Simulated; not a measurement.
# Hf32SiO63 at 4 levels of theory: results, times and hardware

The system is a supercell of composition Hf32SiO63. A run at the HSE06 level (96 atoms, 1×1×1 shifted k mesh) finished in 82 s, on one NVIDIA GB300 GPU and 8 threads of an Arm Neoverse V2.

Cell: 96 atoms, edges of 10.192, 10.353 and 10.541 Å, angles of 90°, 99.6° and 90°, 11.42 Å³ per atom. Single points with forces, populations and analysis of states, run with an electronic-structure code. Settings: a 1×1×1 shifted k mesh; no spin polarisation; symmetry off.

| Method | Basis | Gap (eV) | Largest force (eV/Å) | Wall time | Hardware |
| --- | --- | --- | --- | --- | --- |
| PBE | PAW, 420 eV | 1.03 | 0.205 | 11 s | 1 × NVIDIA H100 + 4 threads, AMD EPYC 7R13 (Zen 3) |
| r²SCAN | PAW, 500 eV | 1.22 | 0.250 | 8.5 s | 1 × NVIDIA GB300 + 8 threads, Arm Neoverse V2 |
| HSE06 | PAW, 420 eV | 1.78 | 0.305 | 82 s | 1 × NVIDIA GB300 + 8 threads, Arm Neoverse V2 |
| PBE0 | PAW, 420 eV | 2.51 | 0.335 | 2.0 min | 1 × NVIDIA H100 + 4 threads, AMD EPYC 7R13 (Zen 3) |

No ratio to PBE is drawn for r²SCAN, HSE06 or PBE0, because of different hardware or settings or a GPU on a shared host. The gap is 0.75 eV wider with HSE06 than with PBE.

The HSE06 run was launched with `dft run in.yaml --threads 8 --pin off --max-ram 118750MiB --runs-dir r --events-out ev --progress --plain --backend cuda --devices 0,`.

Each time is the wall time of a single run on a shared host, where other jobs can slow it. Other jobs may have used the GPU too. The program was a development build of December 2026, and later builds may differ in speed. Gaps lie between the cell's highest filled and lowest empty level on the k mesh. Results belong to these settings; their convergence is not shown here.
